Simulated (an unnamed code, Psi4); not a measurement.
TaCl5: results and run times by method

TaCl5 has 6 atoms, and is taken here with a charge of +1 and with spin multiplicity 2. A run at the CCSD(T)/def2-SVP level (122 basis functions) took 32 s in the unnamed code, on 8 threads of an Arm Neoverse V1.

Neighbour distances: Ta–Cl 2.24 to 2.48 Å. Single points, run with the unnamed code. Settings: def2-SVP (122 functions); unrestricted; core potential. Each one ran with 8 threads of an Arm Neoverse V1.

Method   Energy (hartree)  Correlation energy (hartree)  Wall time  Notes
PBE      −2356.33567       –                             3.0 s
SVWN5    −2349.73847       –                             1.6 s
r²SCAN   −2357.12722       –                             6.9 s
HF       −2353.07310       –                             4.5 s
B3LYP    −2357.30998       –                             2.7 s
PBE0-D4  −2356.46323       –                             2.8 s
ωB97M-V  −2357.02843       –                             12 s
B2PLYP   −2356.34507       –                             4.5 s      25 frozen orbitals
MP2      −2354.03434       −0.96125                      2.6 s      25 frozen orbitals
RPA@PBE  −2354.48200       −1.49594                      5.4 s      25 frozen orbitals
CCSD(T)  −2354.10363       −1.03054                      32 s       25 frozen orbitals

No ratio to PBE is drawn for the higher levels, because of different settings or searches for a lower state. MP2 gives 93 % of the correlation energy of CCSD(T).

Another geometry was used too. Neighbour distances: Ta–Cl 2.27 to 2.32 Å. Single points, computed with Psi4 1.11. Settings: def2-TZVP (225 functions); unrestricted; density fitting; core potential.

Method      Energy (hartree)  Correlation energy (hartree)  Notes
r²SCAN      −2357.90679       –                             also forces
HF          −2353.82667       –                             also forces
ωB97M-V     −2357.78608       –
DSD-PBEP86  −2356.24175       –                             25 frozen orbitals; density fitting for correlation
MP2         −2355.11931       −1.27426                      25 frozen orbitals; density fitting for correlation

No ratio to r²SCAN is drawn for ωB97M-V, DSD-PBEP86 or MP2, since the runs differ in hardware or settings.

The CCSD(T)/def2-SVP run was launched with:
    dft run in.yaml --threads 8 --pin off --max-ram 17400MiB --events-out events.jsonl --progress --plain --runs-dir runs

Times are wall-clock times, each measured once on a shared host, where other jobs can slow it. The times of the unnamed code are those of a development build of December 2026. Unless noted, its times include a search for a lower state from other starts. The results hold for the settings shown, and need not be converged.
